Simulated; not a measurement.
Y4C5: results and run times by method

The system is a crystal of composition Y4C5. A relaxation of cell and atoms at the r²SCAN level (18 atoms, 6×4×10 k mesh) finished in 4.2 min, on 4 threads of an Arm Neoverse V2.

Starting cell: 18 atoms, space group Pbam, edges of 6.591, 11.963 and 3.668 Å, angles of 90°, 16.07 Å³ per atom. Relaxations of cell and atoms, run with an electronic-structure code. Settings: a 6×4×10 k mesh; no spin polarisation.

Method  Basis        Relaxed volume (Å³/atom)  Gap (eV)  Wall time  Hardware
PBE     PAW, 420 eV  16.12                     none      9.4 min    1 thread, Arm Neoverse V2
r²SCAN  PAW, 500 eV  16.09                     none      4.2 min    4 threads, Arm Neoverse V2

No ratio is drawn from the two times, since the runs differ in hardware and settings.

The r²SCAN run was launched with:
    dft run input.yaml --threads 4 --pin off --max-ram 8192MiB --backend cpu --events-out ev --progress --plain --runs-dir out

Each time is the wall time of a single run on a host shared with other jobs, which makes it rough. The program was a development build of December 2026, and later builds may differ in speed. Results belong to these settings; their convergence is not shown here.
